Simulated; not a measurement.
# Timings for GaBPH2F: HF and r²SCAN

GaBPH2F has 6 atoms, and is taken here as neutral and with spin multiplicity 1. A run at the r²SCAN-D4/def2-SVP level (88 basis functions) took 0.66 s, on 2 threads of an Intel Xeon 6975P-C (Granite Rapids). Every run below took under ten seconds.

Neighbour distances: Ga–F 1.88 Å, B–P 1.77 Å, B–H 1.18 to 1.19 Å. No bond of normal length joins BPH2 and GaF, which come within 2.26 Å. Single points, run with an electronic-structure code. Hardware for each run: 2 threads of an Intel Xeon 6975P-C (Granite Rapids).

| Method | Basis | Energy (hartree) | HOMO–LUMO gap (eV) | Wall time | Notes |
| --- | --- | --- | --- | --- | --- |
| r²SCAN-D4 | def2-SVP (88 functions) | −2391.53272 | 2.01 | 0.66 s | no search from other starts |
| HF | STO-3G (39 functions) | −2361.23839 | – | 0.56 s |  |

No ratio is drawn from the two times, since the runs differ in settings.

The r²SCAN-D4/def2-SVP run was launched with `dft run input.yaml --threads 2 --pin off --max-ram 4350MiB --events-out events.jsonl --progress --plain --runs-dir runs`.

Times are wall-clock times, each measured once on a host shared with other jobs, which makes it rough. The program was a development build of December 2026, and later builds may differ in speed. Unless noted, its times include a search for a lower state from other starts. Results belong to these settings; their convergence is not shown here.
